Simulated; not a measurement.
# Timings for AlSiNH4Br: r²SCAN, CCSD(T) and more

AlSiNH4Br (SMILES [SiH3][NH][Al][Br]) has 8 atoms, and is taken here as neutral and with spin multiplicity 2. A run at the CCSD(T)/def2-SVP level (102 basis functions) needed 25 s, on 2 threads of an Arm Neoverse V1. Every run below took under a minute.

Neighbour distances include: Al–Br 2.29 Å, Si–N 1.75 Å, Al–N 1.80 Å, Si–H 1.49 Å. Single points, run with an electronic-structure code. Settings: unrestricted. Each one ran with 2 threads of an Arm Neoverse V1.
- PBE0 (def2-TZVPD, 216 functions; also forces): 15 s; energy −3162.76285 hartree, dipole 1.16 D
- MP2 (def2-TZVPP, 219 functions; 20 frozen orbitals): 8.1 s; energy −3160.86223 hartree, correlation energy −0.66283 hartree
- CCSD(T) (def2-SVP, 102 functions; 20 frozen orbitals): 25 s; energy −3160.21377 hartree, correlation energy −0.58849 hartree

No ratio to PBE0/def2-TZVPD is drawn for MP2/def2-TZVPP or CCSD(T)/def2-SVP, since the runs differ in settings.

Another geometry was used too. Neighbour distances include: Al–Br 2.30 Å, Si–N 1.75 Å, Al–N 1.81 Å, Si–H 1.47 Å. Single point, run with an electronic-structure code. Settings: def2-SVP (102 functions); unrestricted; no search from other starts. r²SCAN-D4 took 3.6 s on 2 threads of an Arm Neoverse V1. Result: energy −3162.70094 hartree.

The CCSD(T)/def2-SVP run was launched with `dft run input.yaml --threads 2 --pin off --max-ram 4350MiB --events-out events.jsonl --progress --plain --runs-dir runs`.

Each time is the wall time of a single run on a shared host, where other jobs can slow it. The times of the program are those of a development build of December 2026. Unless noted, its times include a search for a lower state from other starts. The results hold for the settings shown, and need not be converged.
